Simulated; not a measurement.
# How long does r²SCAN take for La2Tl3Sn3?

The system is a crystal of composition La2Tl3Sn3. A relaxation of cell and atoms at the r²SCAN level (8 atoms, 6×6×4 k mesh) needed 58 s, on 8 threads of an Arm Neoverse V1.

Starting cell: 8 atoms, space group Pmmm, edges of 4.805, 4.836 and 9.840 Å, angles of 90°, 28.59 Å³ per atom. Relaxations of cell and atoms, run with an electronic-structure code. Settings: a 6×6×4 k mesh; no spin polarisation.
- PBE (plane waves to 420 eV with PAW; also fields on a grid): 25 s on 8 threads of an Arm Neoverse V2; relaxed volume 28.77 Å³/atom, no gap
- PBEsol (plane waves to 420 eV with PAW): 26 s on 8 threads of an Intel Xeon 6975P-C (Granite Rapids); relaxed volume 27.05 Å³/atom, no gap
- r²SCAN (plane waves to 500 eV with PAW): 58 s on 8 threads of an Arm Neoverse V1; relaxed volume 28.33 Å³/atom, no gap

No ratio to PBE is drawn for r²SCAN, since the runs differ in hardware and settings.

The r²SCAN run was launched with `dft run input.yaml --threads 8 --pin off --max-ram 14336MiB --backend cpu --events-out ev --progress --plain --runs-dir out`.

Times are wall-clock times, each measured once on a host shared with other jobs, which makes it rough. The program was a development build of December 2026, and later builds may differ in speed. The results hold for the settings shown, and need not be converged.
